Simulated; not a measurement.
# The cost of calculations on C2H11B2N

C2H11B2N (SMILES [BH3-][NH2+]B(C)C) has 16 atoms, and is taken here as neutral and with spin multiplicity 1. A run at the r²SCAN-D4/def2-SVP level (125 basis functions) finished in 2.4 s, on 2 threads of an Arm Neoverse V1. Every run below took under ten seconds.

Neighbour distances include: B–N 1.45 to 1.74 Å, B–C 1.57 to 1.58 Å, N–H 1.01 Å, C–H 1.09 Å. Single points, computed with an electronic-structure code. Each one ran with 2 threads of an Arm Neoverse V1.

| Method | Basis | Energy (hartree) | Wall time | Notes |
| --- | --- | --- | --- | --- |
| r²SCAN-D4 | def2-SVP (125 functions) | −187.06366 | 2.4 s | no search from other starts |
| HF | STO-3G (36 functions) | −183.76358 | 0.20 s |  |

No ratio is drawn from the two times, since the runs differ in settings.

The r²SCAN-D4/def2-SVP run was launched with `dft run input.yaml --threads 2 --pin off --max-ram 4350MiB --events-out events.jsonl --progress --plain --runs-dir runs`.

Times are wall-clock times, each measured once on a shared host, where other jobs can slow it. The times of the program are those of a development build of December 2026. Unless noted, its times include a search for a lower state from other starts. The results hold for the settings shown, and need not be converged.
